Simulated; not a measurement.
# BNH6SO: results and run times by method

BNH6SO has 10 atoms, and is taken here as neutral and with spin multiplicity 1. A geometry optimisation at the B3LYP-D4/6-31G* level (76 basis functions) took 55 s, on 1 thread of an Arm Neoverse V2. Every run below took under five minutes.

Neighbour distances at the start include: B–S 1.88 Å, B–O 1.37 Å, B–N 1.41 Å, S–H 1.35 Å. No bond of normal length joins BNH4SO and H2, which come within 2.40 Å. Geometry optimisation, computed with an electronic-structure code. Settings: 6-31G* (76 functions). B3LYP-D4 took 55 s on 1 thread of an Arm Neoverse V2. Result: energy −556.72029 hartree, dipole 4.29 D.

Neighbour distances at the start include: B–S 1.88 Å, B–O 1.38 Å, B–N 1.42 Å, S–H 1.36 Å. No bond of normal length joins BNH4SO and H2, which come within 2.40 Å. Geometry optimisation, run with an electronic-structure code. Settings: 6-31G* (76 functions). PBE took 2.0 min on 1 thread of an Arm Neoverse V2. Result: energy −556.31424 hartree, dipole 4.16 D.

The B3LYP-D4 run was launched with `dft run input.yaml --threads 1 --pin off --max-ram 2048MiB --backend cpu --events-out ev --progress --plain --runs-dir out`.

Times are wall-clock times, each measured once on a host shared with other jobs, which makes it rough. The program was a development build of December 2026, and later builds may differ in speed. Unless noted, its times include a search for a lower state from other starts. The results hold for the settings shown, and need not be converged.
